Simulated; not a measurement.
# What LDA and CCSD(T) cost for C2H6BN

C2H6BN (SMILES BN=CC) has 10 atoms, and is taken here as neutral and with spin multiplicity 1. A run at the CCSD(T)/def2-TZVPP level (208 basis functions) took 57 s, on 2 threads of an Arm Neoverse V2.

Neighbour distances include: C–N 1.24 Å, B–N 1.35 Å, C–C 1.49 Å, C–H 1.09 to 1.10 Å. Single points, computed with an electronic-structure code. Each one ran with 2 threads of an Arm Neoverse V2.

| Method | Basis | Energy (hartree) | Correlation energy (hartree) | HOMO–LUMO gap (eV) | Dipole (D) | Wall time | Notes |
| --- | --- | --- | --- | --- | --- | --- | --- |
| LDA | def2-TZVPP (208 functions) | −157.99521 | – | – | – | 1.1 s |  |
| revPBE-D4 | def2-TZVPP (208 functions) | −159.45891 | – | 4.92 | – | 1.8 s |  |
| B97M-V | def2-TZVPP (208 functions) | −159.48864 | – | 5.50 | – | 7.5 s |  |
| r²SCAN-D4 | def2-TZVPP (208 functions) | −159.38639 | – | 5.34 | 2.72 | 4.0 s | also forces |
| HSE06-D4 | def2-TZVPP (208 functions) | −159.27796 | – | 6.47 | – | 2.6 s |  |
| PBE0-D4 | def2-TZVPP (208 functions) | −159.28787 | – | 7.26 | – | 2.0 s |  |
| r²SCANh-D4 | def2-TZVPP (208 functions) | −159.37877 | – | 6.21 | – | 4.2 s |  |
| PBE-QIDH | def2-TZVPP (208 functions) | −159.25520 | – | – | – | 4.0 s | 4 frozen orbitals |
| MP2 | def2-QZVPP (408 functions) | −159.11246 | −0.68091 | – | – | 16 s | 4 frozen orbitals |
| RPA@PBE | def2-TZVPP (208 functions) | −159.45896 | −1.07801 | – | – | 4.3 s | 4 frozen orbitals |
| CCSD(T) | def2-TZVPP (208 functions) | −159.12900 | −0.70500 | – | – | 57 s | 4 frozen orbitals |

At the same numerical settings on the same kind of machine, PBE-QIDH/def2-TZVPP took about 3.8 times as long as LDA/def2-TZVPP, RPA@PBE/def2-TZVPP about 4.1 times and CCSD(T)/def2-TZVPP about 54 times. No ratio to LDA/def2-TZVPP is drawn for r²SCAN-D4/def2-TZVPP or MP2/def2-QZVPP, since the runs differ in settings.

The CCSD(T)/def2-TZVPP run was launched with `dft run in.yaml --threads 2 --pin off --events-out ev --progress --plain --max-ram 4352MiB`.

Each time is the wall time of a single run on a host shared with other jobs, which makes it rough. The times of the program are those of a development build of December 2026. Unless noted, its times include a search for a lower state from other starts. The results hold for the settings shown, and need not be converged.
